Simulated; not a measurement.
How long does HSE06 take for LaCl3?

The system is a crystal of composition LaCl3. A run at the HSE06 level (4 atoms, 4×4×4 k mesh) needed 18 s, on 2 threads of an Arm Neoverse V2. Every run below took under a minute.

Cell: 4 atoms, space group Fm-3m, edges of 5.044 Å, angles of 60°, 22.69 Å³ per atom. Single points with forces and stress, run with an electronic-structure code. Settings: no spin polarisation. Each run used 2 threads of an Arm Neoverse V2.

Method  Basis        k mesh    Gap (eV)  Pressure (GPa)  Wall time  Notes
PBE     PAW, 420 eV  10×10×10  2.35      0.0             2.2 s
r²SCAN  PAW, 500 eV  10×10×10  2.82      −0.5            6.9 s      also populations and fields on a grid
HSE06   PAW, 420 eV  4×4×4     3.79      −1.0            18 s       also populations and fields on a grid

No ratio to PBE is drawn for r²SCAN or HSE06, since the runs differ in settings.

The HSE06 run was launched with:
    dft run input.yaml --threads 2 --pin off --max-ram 2662MiB --backend cpu --events-out ev --progress --plain --runs-dir out

Each time is the wall time of a single run on a shared host, where other jobs can slow it. The program was a development build of December 2026, and later builds may differ in speed. Gaps are read on the k mesh, which can miss the band edges. The results hold for the settings shown, and need not be converged.
